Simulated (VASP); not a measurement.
# Timings for Na4MgAlP3O12: PBE and r²SCAN

The system is a periodic cell of composition Na4MgAlP3O12. A run at the r²SCAN level (42 atoms, 3×3×3 k mesh) took 44 min in VASP, with 1 MPI rank on an Intel Xeon 6975P-C (Granite Rapids).

Cell: 42 atoms, space group R3c, edges of 8.801 Å, angles of 60.1°, 11.50 Å³ per atom. Single points with forces, stress and field gradients, computed with VASP 6.6.1. Settings: plane waves to 520 eV with PAW (Al, Mg, Na_pv, O, P); a 3×3×3 k mesh; no spin polarisation.

| Method | Gap (eV) | Pressure (GPa) | Largest force (eV/Å) | Wall time | Hardware |
| --- | --- | --- | --- | --- | --- |
| PBE | 4.61 | 0.4 | 0.250 | 57 min | 1 MPI rank, Intel Xeon Platinum 8488C (Sapphire Rapids) |
| r²SCAN | 5.29 | −5.5 | 0.745 | 44 min | 1 MPI rank, Intel Xeon 6975P-C (Granite Rapids) |

No cost ratio is given, since the runs differ in hardware. The gap is 0.68 eV wider with r²SCAN than with PBE. The time of r²SCAN includes a first step with PBE, which took 7.8 min. A busy host probably lengthened the run of r²SCAN.

Each step of the r²SCAN run was launched with `mpirun -np 1 vasp_std > vasp.out`.

Each time is the wall time of a single run on a shared host, where other jobs can slow it. Gaps are read on the k mesh, which can miss the band edges. The results hold for the settings shown, and need not be converged.
